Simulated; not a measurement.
# What r²SCAN and CCSD(T) cost for CH2MgOS

CH2MgOS (SMILES [MgH2-][O+]=C=S) has 6 atoms, and is taken here as neutral and with spin multiplicity 1. A run at the CCSD(T)/def2-TZVPP level (164 basis functions) needed 58 s, on 2 threads of an Intel Xeon at 2.5 GHz (Skylake/Cascade Lake).

Neighbour distances: C–S 1.53 Å, Mg–O 2.24 Å, C–O 1.16 Å, Mg–H 1.62 to 1.64 Å. Single points, computed with an electronic-structure code. Hardware for each run: 2 threads of an Intel Xeon at 2.5 GHz (Skylake/Cascade Lake).

| Method | Basis | Energy (hartree) | HOMO–LUMO gap (eV) | Wall time | Notes |
| --- | --- | --- | --- | --- | --- |
| r²SCAN-D4 | def2-SVP (74 functions) | −712.38838 | 3.08 | 2.0 s | no search from other starts |
| HF | STO-3G (30 functions) | −702.63414 | – | 0.29 s |  |

No cost ratio is given, since the runs differ in settings.

Another geometry was used too. Neighbour distances: C–S 1.55 Å, Mg–O 2.32 Å, C–O 1.17 Å, Mg–H 1.71 Å. Single point, run with an electronic-structure code. Settings: def2-TZVPP (164 functions). CCSD(T) (8 frozen orbitals) took 58 s on 2 threads of an Intel Xeon at 2.5 GHz (Skylake/Cascade Lake). Result: energy −711.89804 hartree, correlation energy −0.82330 hartree.

The CCSD(T)/def2-TZVPP run was launched with `dft run input.yaml --threads 2 --pin off --max-ram 4350MiB --events-out events.jsonl --progress --plain --runs-dir runs`.

Each time is the wall time of a single run on a shared host, where other jobs can slow it. The program was a development build of December 2026, and later builds may differ in speed. Unless noted, its times include a search for a lower state from other starts. Results belong to these settings; their convergence is not shown here.
